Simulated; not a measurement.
# Timings for C3H3ClO2Sn: LDA, CCSD(T) and more

C3H3ClO2Sn (SMILES [Cl][Sn-]1[O]C=CC=[O+]1) has 10 atoms, and is taken here as neutral and with spin multiplicity 1. A run at the CCSD(T)/def2-SVP level (129 basis functions) needed 27 s, on 4 threads of an Arm Neoverse V2.

Neighbour distances include: Sn–Cl 2.39 Å, Sn–O 2.16 Å, C–O 1.26 Å, C–C 1.39 Å. Single points, computed with an electronic-structure code. Settings: core potential. Each run used 4 threads of an Arm Neoverse V2.

| Method | Basis | Energy (hartree) | Correlation energy (hartree) | HOMO–LUMO gap (eV) | Dipole (D) | Wall time | Notes |
| --- | --- | --- | --- | --- | --- | --- | --- |
| LDA | def2-TZVPP (289 functions) | −937.35844 | – | 3.16 | – | 2.4 s |  |
| revPBE-D4 | def2-TZVPP (289 functions) | −941.21598 | – | 3.26 | – | 3.9 s |  |
| B97M-V | def2-TZVPP (289 functions) | −941.14112 | – | 3.63 | – | 18 s |  |
| r²SCAN-D4 | def2-TZVPP (289 functions) | −941.21538 | – | 3.60 | 3.40 | 10 s | also forces |
| HSE06-D4 | def2-TZVPP (289 functions) | −940.83884 | – | 4.40 | – | 7.5 s |  |
| PBE0-D4 | def2-TZVPP (289 functions) | −940.86136 | – | 5.17 | – | 7.0 s |  |
| r²SCANh-D4 | def2-TZVPP (289 functions) | −941.18373 | – | 4.33 | – | 12 s |  |
| PBE-QIDH | def2-TZVPP (289 functions) | −940.52324 | – | – | – | 13 s | 14 frozen orbitals |
| MP2 | def2-TZVPP (289 functions) | −939.56791 | −1.41980 | – | – | 9.0 s | 14 frozen orbitals |
| RPA@PBE | def2-TZVPP (289 functions) | −940.21620 | −2.16620 | – | – | 14 s | 14 frozen orbitals |
| CCSD(T) | def2-SVP (129 functions) | −938.70956 | −1.03993 | – | – | 27 s | 14 frozen orbitals |

At the same numerical settings on the same kind of machine, PBE-QIDH/def2-TZVPP took about 5.5 times as long as LDA/def2-TZVPP, MP2/def2-TZVPP about 3.8 times and RPA@PBE/def2-TZVPP about 5.7 times. No ratio to LDA/def2-TZVPP is drawn for r²SCAN-D4/def2-TZVPP or CCSD(T)/def2-SVP, since the runs differ in settings.

The CCSD(T)/def2-SVP run was launched with `dft run in.yaml --threads 4 --pin off --events-out ev --progress --plain --max-ram 11315MiB`.

Each time is the wall time of a single run on a host shared with other jobs, which makes it rough. The times of the program are those of a development build of December 2026. Unless noted, its times include a search for a lower state from other starts. Results belong to these settings; their convergence is not shown here.
